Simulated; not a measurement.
# Yb2Sn3: results and run times by method

The system is a crystal of composition Yb2Sn3. A run at the r²SCAN level (5 atoms, 6×6×6 k mesh) took 33 s, on 1 thread of an Intel Xeon 6975P-C (Granite Rapids). Every run below took under a minute.

Starting cell: 5 atoms, space group P-6m2, edges of 4.879, 4.879 and 5.991 Å, angles of 90°, 90° and 120°, 24.70 Å³ per atom. Relaxation of cell and atoms, computed with an electronic-structure code. Settings: plane waves to 420 eV with PAW; a 4×4×3 k mesh; no spin polarisation. PBE took 25 s on 1 thread of an Intel Xeon 6975P-C (Granite Rapids). Result: relaxed volume 30.01 Å³/atom, no gap.

Another cell: 5 atoms, space group P-6m2, edges of 5.252, 5.252 and 6.287 Å, angles of 90°, 90° and 120°, 30.04 Å³ per atom. Single point with forces and stress, run with an electronic-structure code. Settings: plane waves to 500 eV with PAW; a 6×6×6 k mesh; no spin polarisation. r²SCAN took 33 s on 1 thread of an Intel Xeon 6975P-C (Granite Rapids). Result: no gap, pressure −1.2 GPa, largest force 0.117 eV/Å.

The r²SCAN run was launched with `dft run input.yaml --threads 1 --pin off --max-ram 2560MiB --backend cpu --events-out ev --progress --plain --runs-dir out`.

Times are wall-clock times, each measured once on a shared host, where other jobs can slow it. The times of the program are those of a development build of December 2026. The results hold for the settings shown, and need not be converged.
